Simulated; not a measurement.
# Timings for CH7GaGeO: PBEsol and BHLYP

CH7GaGeO has 11 atoms, and is taken here with a charge of +1 and with spin multiplicity 2. A run at the BHLYP-D3(BJ)/STO-3G level (53 basis functions) needed 10 s, on 4 threads of an Arm Neoverse V1.

Neighbour distances include: Ge–O 1.85 Å, Ga–O 2.21 Å, Ga–C 2.12 Å, Ge–H 1.47 to 1.65 Å. The geometry need not be a minimum. Single point with forces, computed with an electronic-structure code. Settings: STO-3G (53 functions); restricted open-shell. BHLYP-D3(BJ) took 10 s on 4 threads of an Arm Neoverse V1. Result: energy −4071.12655 hartree.

Another geometry was used too. Neighbour distances include: Ge–O 1.85 Å, Ga–O 2.29 Å, Ga–C 2.01 Å, Ge–H 1.47 to 1.59 Å. The geometry need not be a minimum. Single point, run with an electronic-structure code. Settings: x2c-TZVPPall (256 functions); unrestricted. PBEsol-D3(BJ)-ATM took 21 s on 4 threads of an Arm Neoverse V1. Result: energy −4155.83328 hartree.

The BHLYP-D3(BJ)/STO-3G run was launched with `dft run in.yaml --threads 4 --pin off --events-out ev --progress --plain --max-ram 10444MiB`.

Each time is the wall time of a single run on a host shared with other jobs, which makes it rough. The program was a development build of December 2026, and later builds may differ in speed. Unless noted, its times include a search for a lower state from other starts. The results hold for the settings shown, and need not be converged.
